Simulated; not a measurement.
# How long does r²SCAN take for Ta2H3?

The system is a crystal of composition Ta2H3. A run at the r²SCAN level (5 atoms, 12×12×8 k mesh) needed 81 s, on 1 thread of an Intel Xeon at 2.8 GHz (Skylake/Cascade Lake).

Cell: 5 atoms, space group P-3m1, edges of 3.063, 3.063 and 5.367 Å, angles of 90°, 90° and 120°, 8.72 Å³ per atom. Single points with forces, stress, bands on a path, DOS, Bader charges, populations and fields on a grid, run with an electronic-structure code. Settings: a 12×12×8 k mesh; no spin polarisation. Hardware for each run: 1 thread of an Intel Xeon at 2.8 GHz (Skylake/Cascade Lake).
- PBE (plane waves to 420 eV with PAW): 74 s; no gap, pressure 0.0 GPa, largest force 0.003 eV/Å
- r²SCAN (plane waves to 500 eV with PAW): 81 s; no gap, pressure −3.3 GPa, largest force 0.082 eV/Å

No cost ratio is given, since the runs differ in settings.

The r²SCAN run was launched with `dft run input.yaml --threads 1 --pin off --max-ram 2560MiB --backend cpu --events-out ev --progress --plain --runs-dir out`.

Each time is the wall time of a single run on a host shared with other jobs, which makes it rough. The program was a development build of December 2026, and later builds may differ in speed. The results hold for the settings shown, and need not be converged.
